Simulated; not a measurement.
# Timings for MgB6: PBE, PBE0 and more

MgB6 has 7 atoms, and is taken here as neutral and with spin multiplicity 3, which need not be its ground state. A run at the PBE0-D4/def2-TZVP level (218 basis functions) needed 9.0 s, on 4 threads of an Intel Xeon at 2.7 GHz.

Neighbour distances: Mg–B 2.12 Å, B–B 1.52 to 1.90 Å. Single points, run with an electronic-structure code. Settings: def2-TZVP (218 functions); unrestricted; no search from other starts. Each run used 4 threads of an Intel Xeon at 2.7 GHz.

| Method | Energy (hartree) | Wall time | Notes |
| --- | --- | --- | --- |
| PBE-D4 | −348.60327 | 4.0 s | started from an earlier run |
| r²SCAN-D4 | −348.82999 | 7.0 s | started from an earlier run |
| PBE0-D4 | −348.63314 | 9.0 s |  |

No ratio to PBE-D4 is drawn for r²SCAN-D4 or PBE0-D4, because of different settings or a start from an earlier run. ⟨S²⟩ of the unrestricted determinant reaches 2.23, against 2.00 for a pure spin state.

The PBE0-D4 run was launched with `dft run in.yaml --threads 4 --pin off --events-out ev --progress --plain --max-ram 8704MiB`.

Each time is the wall time of a single run on a host shared with other jobs, which makes it rough. The program was a development build of December 2026, and later builds may differ in speed. Results belong to these settings; their convergence is not shown here.
